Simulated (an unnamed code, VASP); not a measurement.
# Timings for K2MnF6: PBE, r²SCAN and more

The system is a crystal of composition K2MnF6.

Cell: 9 atoms, space group Fm-3m, edges of 5.706 Å, angles of 60°, 14.59 Å³ per atom. Single points with forces, stress and populations, run with VASP 6.6.1. Settings: plane waves to 600 eV with PAW (F, K_sv, Mn_pv); spin-polarised.

| Method | k mesh | Gap (eV) | Pressure (GPa) | Largest force (eV/Å) | Net moment (μB) | Wall time | Hardware | Notes |
| --- | --- | --- | --- | --- | --- | --- | --- | --- |
| PBE+U | 6×6×6 | 3.64 | 4.9 | 0.547 | 3.00 | 5.4 min | 1 MPI rank, AMD EPYC 7R13 (Zen 3) | U = 3.9 eV on Mn |
| PBEsol+U | 4×4×4 | 2.91 | 0.7 | 0.022 | 3.00 | 2.6 min | 1 MPI rank, Intel Xeon | U = 1 eV on Mn; also fields on a grid |

No ratio is drawn from the two times, since the runs differ in hardware and settings. A busy host probably lengthened the run of PBE+U.

Another cell: 9 atoms, space group Fm-3m, edges of 5.826 Å, angles of 60°, 15.54 Å³ per atom. Single point with forces, stress, bands on a path, DOS, Bader charges, populations and fields on a grid, computed with the unnamed code. Settings: plane waves to 500 eV with PAW; a 5×5×5 k mesh; spin-polarised; started from an earlier run. r²SCAN result: gap 3.89 eV, pressure 14.8 GPa, largest force 4.265 eV/Å, net moment 3.00 μB.

The forces show that the atoms are well away from equilibrium.

The r²SCAN run was launched with `dft run input.yaml --threads 2 --pin off --max-ram 5120MiB --backend cpu --events-out ev --progress --plain --runs-dir out`.

Times are wall-clock times, each measured once on a shared host, where other jobs can slow it. The unnamed code was a development build of December 2026. Gaps are read on the k mesh, which can miss the band edges. Results belong to these settings; their convergence is not shown here.
